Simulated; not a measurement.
# As5P at 3 levels of theory: results, times and hardware

As5P has 6 atoms, and is taken here as neutral and with spin multiplicity 3, which need not be its ground state. A run at the PBE0-D4/def2-SVP level (178 basis functions) finished in 15 s, on 4 threads of an Arm Neoverse V2.

Neighbour distances: As–As 2.29 to 2.50 Å, As–P 2.29 to 2.35 Å. Single points, computed with an electronic-structure code. Settings: def2-SVP (178 functions); unrestricted; no search from other starts. Each one ran with 4 threads of an Arm Neoverse V2.
- PBE-D4 (started from an earlier run): 6.0 s; energy −11517.55033 hartree
- B97M-V (started from an earlier run): 29 s; energy −11517.18726 hartree
- PBE0-D4: 15 s; energy −11517.87745 hartree

No ratio to PBE-D4 is drawn for B97M-V or PBE0-D4, because of different settings or a start from an earlier run.

The PBE0-D4 run was launched with `dft run in.yaml --threads 4 --pin off --events-out ev --progress --plain --max-ram 4787MiB`.

Times are wall-clock times, each measured once on a host shared with other jobs, which makes it rough. The times of the program are those of a development build of December 2026. The results hold for the settings shown, and need not be converged.
